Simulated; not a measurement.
BNH5OF at 2 levels of theory: results, times and hardware

BNH5OF has 9 atoms, and is taken here as neutral and with spin multiplicity 1. A geometry optimisation at the BHLYP-D4/def2-SVP level (81 basis functions) needed 12 s, on 2 threads of an Arm Neoverse V2. Every run below took under a minute.

Neighbour distances at the start include: B–O 1.35 Å, B–N 1.48 Å, F–H 0.92 Å, O–H 0.95 Å. No bond of normal length joins BNH4O and HF, which come within 2.25 Å. Geometry optimisation, run with an electronic-structure code. Settings: def2-SVP (81 functions). BHLYP-D4 took 12 s on 2 threads of an Arm Neoverse V2. Result: energy −257.46025 hartree, dipole 3.13 D.

Neighbour distances at the start include: B–O 1.37 Å, B–N 1.49 Å, F–H 0.94 Å, O–H 0.97 Å. No bond of normal length joins BNH4O and HF, which come within 2.25 Å. Geometry optimisation, run with an electronic-structure code. Settings: 6-31G* (70 functions). PBE-D4 took 14 s on 1 thread of an Arm Neoverse V2. Result: energy −257.45685 hartree, dipole 2.98 D.

The BHLYP-D4/def2-SVP run was launched with:
    dft run input.yaml --threads 2 --pin off --max-ram 3072MiB --backend cpu --events-out ev --progress --plain --runs-dir out

Times are wall-clock times, each measured once on a shared host, where other jobs can slow it. The times of the program are those of a development build of December 2026. Unless noted, its times include a search for a lower state from other starts. The results hold for the settings shown, and need not be converged.
